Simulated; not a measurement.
# The cost of calculations on CH7N3OW

CH7N3OW (SMILES C[O][W](=[NH])(=[NH])[NH2]) has 13 atoms, and is taken here as neutral and with spin multiplicity 1. A run at the CCSD(T)/def2-SVP level (137 basis functions) took 33 s, on 4 threads of an Arm Neoverse V2.

Neighbour distances include: W–O 1.89 Å, W–N 1.75 to 1.96 Å, C–O 1.40 Å, N–H 1.01 Å. Single points, computed with an electronic-structure code. Settings: core potential. Hardware for each run: 4 threads of an Arm Neoverse V2.

| Method | Basis | Energy (hartree) | Correlation energy (hartree) | HOMO–LUMO gap (eV) | Dipole (D) | Wall time | Notes |
| --- | --- | --- | --- | --- | --- | --- | --- |
| BLYP-D4 | def2-TZVPP (309 functions) | −349.08482 | – | 4.59 | – | 3.0 s |  |
| revPBE-D4 | def2-TZVPP (309 functions) | −349.16684 | – | 4.64 | – | 3.1 s |  |
| B97M-V | def2-TZVPP (309 functions) | −349.08813 | – | 5.14 | – | 14 s |  |
| r²SCAN-D4 | def2-TZVPP (309 functions) | −349.03516 | – | 5.02 | 0.53 | 7.0 s | also forces |
| HSE06-D4 | def2-TZVPP (309 functions) | −348.79738 | – | 6.01 | – | 4.8 s |  |
| PBE0-D4 | def2-TZVPP (309 functions) | −348.81237 | – | 6.79 | – | 4.5 s |  |
| r²SCAN0-D4 | def2-TZVPP (309 functions) | −348.91716 | – | 7.07 | – | 8.0 s |  |
| PBE-QIDH | def2-TZVPP (309 functions) | −348.66740 | – | – | – | 10 s | 5 frozen orbitals |
| MP2 | def2-TZVPP (309 functions) | −348.30747 | −1.56623 | – | – | 6.0 s | 5 frozen orbitals |
| RPA@PBE | def2-TZVPP (309 functions) | −348.97015 | −2.31968 | – | – | 11 s | 5 frozen orbitals |
| CCSD(T) | def2-SVP (137 functions) | −347.63539 | −1.26723 | – | – | 33 s | 5 frozen orbitals |

At the same numerical settings on the same kind of machine, PBE-QIDH/def2-TZVPP took about 3.3 times as long as BLYP-D4/def2-TZVPP, MP2/def2-TZVPP about 2.0 times and RPA@PBE/def2-TZVPP about 3.7 times. No ratio to BLYP-D4/def2-TZVPP is drawn for r²SCAN-D4/def2-TZVPP or CCSD(T)/def2-SVP, since the runs differ in settings.

The CCSD(T)/def2-SVP run was launched with `dft run in.yaml --threads 4 --pin off --events-out ev --progress --plain --max-ram 11315MiB`.

Each time is the wall time of a single run on a host shared with other jobs, which makes it rough. The times of the program are those of a development build of December 2026. Unless noted, its times include a search for a lower state from other starts. The results hold for the settings shown, and need not be converged.
